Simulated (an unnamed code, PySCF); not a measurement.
The cost of calculations on CH3BBrFO

CH3BBrFO (SMILES COB(F)Br) has 8 atoms, and is taken here as neutral and with spin multiplicity 1. A run at the CCSD(T)/def2-TZVPP level (214 basis functions) needed 2.3 min in the unnamed code, on 4 threads of an Arm Neoverse V1.

Neighbour distances include: B–Br 1.93 Å, C–O 1.41 Å, B–F 1.32 Å, B–O 1.33 Å. Single points, run with the unnamed code. Each run used 4 threads of an Arm Neoverse V1.

Method     Basis                       Energy (hartree)  Correlation energy (hartree)  HOMO–LUMO gap (eV)  Dipole (D)  Wall time  Notes
LDA        def2-TZVPP (214 functions)  −2808.85325       –                             6.54                –           1.0 s
BLYP-D4    def2-TZVPP (214 functions)  −2814.21375       –                             6.62                –           1.6 s
B97M-V     def2-TZVPP (214 functions)  −2813.71933       –                             7.56                –           7.5 s
r²SCAN-D4  def2-TZVPP (214 functions)  −2814.09720       –                             7.40                2.40        3.9 s      also forces
BHLYP-D4   def2-TZVPP (214 functions)  −2814.12043       –                             11.22               –           2.6 s
HSE06-D4   def2-TZVPP (214 functions)  −2813.66926       –                             8.24                –           2.6 s
PBE0-D4    def2-TZVPP (214 functions)  −2813.67638       –                             9.03                –           2.4 s
PBE-QIDH   def2-TZVPP (214 functions)  −2813.33392       –                             –                   –           4.7 s      13 frozen orbitals
MP2        def2-QZVPP (407 functions)  −2812.73171       −1.40302                      –                   –           24 s       13 frozen orbitals
RPA@PBE    def2-TZVPP (214 functions)  −2812.78045       −1.57329                      –                   –           5.5 s      13 frozen orbitals
CCSD(T)    def2-TZVPP (214 functions)  −2812.34914       −1.08080                      –                   –           2.3 min    13 frozen orbitals

On like hardware and at like settings, PBE-QIDH/def2-TZVPP took about 4.7 times as long as LDA/def2-TZVPP, RPA@PBE/def2-TZVPP about 5.5 times and CCSD(T)/def2-TZVPP about 140 times. No ratio to LDA/def2-TZVPP is drawn for r²SCAN-D4/def2-TZVPP or MP2/def2-QZVPP, since the runs differ in settings.

Neighbour distances include: B–Br 1.93 Å, C–O 1.41 Å, B–F 1.32 Å, B–O 1.33 Å. Single point, computed with PySCF 2.14.0. Settings: 6-31G* (94 functions), G₀W₀@BLYP. Result: HOMO–LUMO gap 13.35 eV.

The GW gap is that between quasiparticle levels.

The CCSD(T)/def2-TZVPP run was launched with:
    dft run in.yaml --threads 4 --pin off --events-out ev --progress --plain --max-ram 10444MiB

Times are wall-clock times, each measured once on a shared host, where other jobs can slow it. The times of the unnamed code are those of a development build of December 2026. Unless noted, its times include a search for a lower state from other starts. The results hold for the settings shown, and need not be converged.
